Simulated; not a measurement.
# The cost of calculations on SiHTeO2F

SiHTeO2F has 6 atoms, and is taken here as neutral and with spin multiplicity 1. A run at the MP2/def2-TZVPP level (199 basis functions) took 8.7 s, on 1 thread of an Arm Neoverse V2. Every run below took under a minute.

Neighbour distances include: Si–Te 2.72 Å, Te–O 2.03 Å, Si–F 1.61 Å, Si–O 1.68 Å. Single points, computed with an electronic-structure code. Settings: core potential. Each one ran with 1 thread of an Arm Neoverse V2.
- PBE0 (def2-TZVPD, 231 functions; also forces): 15 s; energy −808.29156 hartree, HOMO–LUMO gap 2.98 eV, dipole 2.51 D
- MP2 (def2-TZVPP, 199 functions; 12 frozen orbitals): 8.7 s; energy −807.21444 hartree, correlation energy −1.28891 hartree
- CCSD(T) (def2-SVP, 91 functions; 12 frozen orbitals): 14 s; energy −806.25629 hartree, correlation energy −0.79431 hartree

No ratio to PBE0/def2-TZVPD is drawn for MP2/def2-TZVPP or CCSD(T)/def2-SVP, since the runs differ in settings.

Another geometry was used too. Neighbour distances include: Si–Te 2.68 Å, Te–O 2.01 Å, Si–F 1.59 Å, Si–O 1.65 Å. Single point, computed with an electronic-structure code. Settings: def2-SVP (91 functions); no search from other starts; core potential. r²SCAN-D4 took 2.7 s on 1 thread of an Arm Neoverse V2. Result: energy −808.16622 hartree.

The MP2/def2-TZVPP run was launched with `dft run input.yaml --threads 1 --pin off --max-ram 2610MiB --events-out events.jsonl --progress --plain --runs-dir runs`.

Each time is the wall time of a single run on a shared host, where other jobs can slow it. The times of the program are those of a development build of December 2026. Unless noted, its times include a search for a lower state from other starts. The results hold for the settings shown, and need not be converged.
